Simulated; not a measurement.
# How long does r²SCAN take for VS?

The system is a crystal of composition VS. A run at the r²SCAN level (2 atoms, 24×24×18 k mesh) took 59 s, on 1 thread of an Intel Xeon 6975P-C (Granite Rapids). Every run below took under a minute.

Cell: 2 atoms, space group P-6m2, edges of 3.152, 3.152 and 3.080 Å, angles of 90°, 90° and 120°, 13.25 Å³ per atom. Single points with forces and stress, run with an electronic-structure code. Settings: no spin polarisation. Each run used 1 thread of an Intel Xeon 6975P-C (Granite Rapids).
- PBE (plane waves to 420 eV with PAW; 6×6×6 mesh): 0.71 s; no gap, pressure 0.1 GPa
- r²SCAN (plane waves to 500 eV with PAW; 24×24×18 mesh; also bands on a path, DOS, Bader charges and populations): 59 s; no gap, pressure −1.6 GPa

No cost ratio is given, since the runs differ in settings.

The r²SCAN run was launched with `dft run input.yaml --threads 1 --pin off --max-ram 3072MiB --backend cpu --events-out ev --progress --plain --runs-dir out`.

Times are wall-clock times, each measured once on a shared host, where other jobs can slow it. The times of the program are those of a development build of December 2026. Results belong to these settings; their convergence is not shown here.
